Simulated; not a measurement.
# How long does r²SCAN take for Mo15?

The system is a supercell of composition Mo15. A run at the r²SCAN level (15 atoms, 3×3×3 k mesh) finished in 5.8 s, on 8 threads of an AMD EPYC 9R45 (Zen 5).

Cell: 15 atoms, edges of 6.323 Å, angles of 90°, 16.85 Å³ per atom. Single points with forces, run with an electronic-structure code. Settings: a 3×3×3 k mesh; no spin polarisation.
- LDA (plane waves to 420 eV with PAW (an earlier set)): 10 s on one NVIDIA H100 GPU and 2 threads of an AMD EPYC 7R13 (Zen 3); gap 0.07 eV, largest force 0.176 eV/Å
- PBEsol (plane waves to 420 eV with PAW (an earlier set)): 9.6 s on one NVIDIA H100 GPU and 2 threads of an AMD EPYC 7R13 (Zen 3); gap 0.09 eV, largest force 0.103 eV/Å
- r²SCAN (plane waves to 500 eV with PAW (an earlier set)): 5.8 s on 8 threads of an AMD EPYC 9R45 (Zen 5); gap 0.13 eV, largest force 0.086 eV/Å
- r²SCAN (plane waves to 500 eV with PAW (an earlier set)): 13 s on one NVIDIA H100 GPU and 2 threads of an AMD EPYC 7R13 (Zen 3); gap 0.13 eV, largest force 0.086 eV/Å

No ratio to LDA is drawn for r²SCAN (CPU) or r²SCAN (GPU), since the runs differ in hardware or settings.

The r²SCAN (CPU) run was launched with `dft run input.yaml --threads 8 --pin off --max-ram 18841MiB --backend cpu --events-out ev --progress --plain --runs-dir out`.

Each time is the wall time of a single run on a shared host, where other jobs can slow it. Other jobs may have used the GPU too. The program was a development build of December 2026, and later builds may differ in speed. Gaps lie between the cell's highest filled and lowest empty level on the k mesh. The results hold for the settings shown, and need not be converged.
